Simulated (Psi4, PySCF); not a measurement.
# CH7GaSi at 2 levels of theory: results, times and hardware

CH7GaSi has 10 atoms, and is taken here with a charge of +1 and with spin multiplicity 2. A run at the ωB97X-D/def2-SVPD level (138 basis functions) finished in 28 s in Psi4, on 1 thread of an Intel Xeon Platinum 8375C (Ice Lake).

Neighbour distances include: Ga–Si 2.42 Å, Ga–C 1.97 Å, Ga–H 1.57 Å, Si–H 1.49 to 1.50 Å. Single point, computed with Psi4 1.11. Settings: def2-SVPD (138 functions); unrestricted; density fitting. ωB97X-D took 28 s on 1 thread of an Intel Xeon Platinum 8375C (Ice Lake). Result: energy −2255.98924 hartree.

Another geometry was used too. Neighbour distances include: Ga–Si 2.42 Å, Ga–C 1.97 Å, Ga–H 1.58 Å, Si–H 1.49 Å. Single point, run with PySCF 2.14.0. Settings: 3-21G (58 functions); unrestricted; BP86 on 1 thread of an Intel Xeon 6975P-C (Granite Rapids). Result: energy −2245.36272 hartree.

The ωB97X-D/def2-SVPD run was launched with `psi4 -n 1 calc.in calc.out`.

Each time is the wall time of a single run on a host shared with other jobs, which makes it rough. The results hold for the settings shown, and need not be converged.
